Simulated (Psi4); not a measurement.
# BSiH4F at 4 levels of theory: results, times and hardware

BSiH4F has 7 atoms, and is taken here with a charge of −1 and with spin multiplicity 2. A run at the MP3/6-311+G** level (98 basis functions) finished in 18 s in Psi4, on 1 thread of an Intel Xeon Platinum 8488C (Sapphire Rapids).

Neighbour distances: B–Si 2.04 Å, B–F 1.32 Å, Si–H 1.49 Å, B–H 1.20 Å. Single points, computed with Psi4 1.11. Settings: 6-311+G** (98 functions); unrestricted.

| Method | Energy (hartree) | Correlation energy (hartree) | Wall time | Hardware | Notes |
| --- | --- | --- | --- | --- | --- |
| ωB97M-V | −416.57000 | – | 3.8 min | 1 thread, Intel Xeon Platinum 8124M (Skylake/Cascade Lake) |  |
| ωB97X-V | −416.55402 | – | 2.1 min | 1 thread, Intel Xeon Platinum 8488C (Sapphire Rapids) |  |
| DSD-PBEP86 | −416.12594 | – | 23 s | 1 thread, Intel Xeon Platinum 8488C (Sapphire Rapids) | 7 frozen orbitals; density fitting for correlation |
| MP3 | −415.85781 | −0.44086 | 18 s | 1 thread, Intel Xeon Platinum 8488C (Sapphire Rapids) | 7 frozen orbitals |

No ratio to ωB97M-V is drawn for DSD-PBEP86 or MP3, since the runs differ in hardware and settings. The highest filled level lies above zero in at least one run, where the extra charge is then held only by the finite basis.

The MP3 run was launched with `python job.py`.

Times are wall-clock times, each measured once on a shared host, where other jobs can slow it. Results belong to these settings; their convergence is not shown here.
